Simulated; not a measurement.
What HF and r²SCAN cost for C6H2I2OS

C6H2I2OS has 12 atoms, and is taken here as neutral and with spin multiplicity 1. A run at the r²SCAN-D4/def2-SVP level (178 basis functions) took 2.3 s, on 8 threads of an Arm Neoverse V2.

Neighbour distances include: C–I 2.11 Å, S–O 1.71 Å, C–S 1.76 to 2.25 Å, C–O 1.37 Å. Single points, run with an electronic-structure code. Each one ran with 8 threads of an Arm Neoverse V2.

Method     Basis                     Energy (hartree)  HOMO–LUMO gap (eV)  Wall time  Notes
r²SCAN-D4  def2-SVP (178 functions)  −1298.27590       2.78                2.3 s      no search from other starts; core potential
HF         STO-3G (100 functions)    −14393.94704      –                   0.85 s

No ratio is drawn from the two times, since the runs differ in settings.

The r²SCAN-D4/def2-SVP run was launched with:
    dft run input.yaml --threads 8 --pin off --max-ram 13920MiB --events-out events.jsonl --progress --plain --runs-dir runs

Each time is the wall time of a single run on a shared host, where other jobs can slow it. The program was a development build of December 2026, and later builds may differ in speed. Unless noted, its times include a search for a lower state from other starts. The results hold for the settings shown, and need not be converged.
